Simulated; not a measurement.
# C23 at 6 levels of theory: results, times and hardware

C23 has 23 atoms, and is taken here with a charge of −1 and with spin multiplicity 2. A run at the RPA@PBE/def2-SVP level (322 basis functions) finished in 7.0 s, on one NVIDIA H100 GPU and 2 threads of an AMD EPYC 7R13 (Zen 3), building on an earlier run. Every run below took under ten seconds.

Neighbour distances: C–C 1.25 to 1.44 Å. Single points, run with an electronic-structure code. Settings: unrestricted; no search from other starts; started from an earlier run. Each run used one NVIDIA H100 GPU and 2 threads of an AMD EPYC 7R13 (Zen 3).

| Method | Basis | Energy (hartree) | Correlation energy (hartree) | Wall time | Notes |
| --- | --- | --- | --- | --- | --- |
| PBE-D4 | def2-SVP (322 functions) | −874.09614 | – | 5.5 s |  |
| r²SCAN-D4 | def2-TZVP (713 functions) | −875.56145 | – | 9.1 s | density fitting |
| B3LYP-D4 | def2-TZVP (713 functions) | −876.08695 | – | 8.0 s | density fitting |
| PBE0-D4 | def2-SVP (322 functions) | −874.03500 | – | 6.0 s |  |
| MP2 | def2-SVP (322 functions) | −871.97082 | −2.32694 | 3.5 s | 23 frozen orbitals |
| RPA@PBE | def2-SVP (322 functions) | −873.51241 | −4.30422 | 7.0 s | 23 frozen orbitals |

No ratio to PBE-D4/def2-SVP is drawn for the higher levels, because of different settings or a start from an earlier run. ⟨S²⟩ of the unrestricted determinant reaches 7.67, against 0.75 for a pure spin state.

The RPA@PBE/def2-SVP run was launched with `dft run in.yaml --threads 2 --pin off --events-out ev --progress --plain --max-ram 22528MiB --backend cuda --devices 0, --max-vram 18GiB`.

Times are wall-clock times, each measured once on a shared host, where other jobs can slow it. Other jobs may have used the GPU too. The program was a development build of December 2026, and later builds may differ in speed. The results hold for the settings shown, and need not be converged.
